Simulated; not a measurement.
# Timings for C8H16O: r²SCAN and B3LYP

C8H16O (SMILES CCCCCCCC=O) has 25 atoms, and is taken here as neutral and with spin multiplicity 3, which need not be its ground state. A run at the B3LYP-D4/def2-TZVP level (375 basis functions) finished in 22 s, on 4 threads of an Arm Neoverse V1.

Neighbour distances: C–O 1.20 Å, C–C 1.50 to 1.53 Å, C–H 1.09 to 1.11 Å. Single point, computed with an electronic-structure code. Settings: def2-TZVP (375 functions); unrestricted; no search from other starts. r²SCAN-D3(BJ)-ATM took 15 s on one NVIDIA H100 GPU and 4 threads of an AMD EPYC 7R13 (Zen 3). Result: energy −389.48888 hartree.

Another geometry was used too. Neighbour distances: C–O 1.20 Å, C–C 1.51 to 1.53 Å, C–H 1.09 to 1.11 Å. Single point with forces, run with an electronic-structure code. Settings: def2-TZVP (375 functions); unrestricted. B3LYP-D4 took 22 s on 4 threads of an Arm Neoverse V1. Result: energy −389.75963 hartree, dipole 1.78 D.

The B3LYP-D4 run was launched with `dft run input.yaml --threads 4 --pin off --max-ram 11264MiB --backend cpu --events-out ev --progress --plain --runs-dir out`.

Times are wall-clock times, each measured once on a host shared with other jobs, which makes it rough. Other jobs may have used the GPU too. The program was a development build of December 2026, and later builds may differ in speed. Unless noted, its times include a search for a lower state from other starts. Results belong to these settings; their convergence is not shown here.
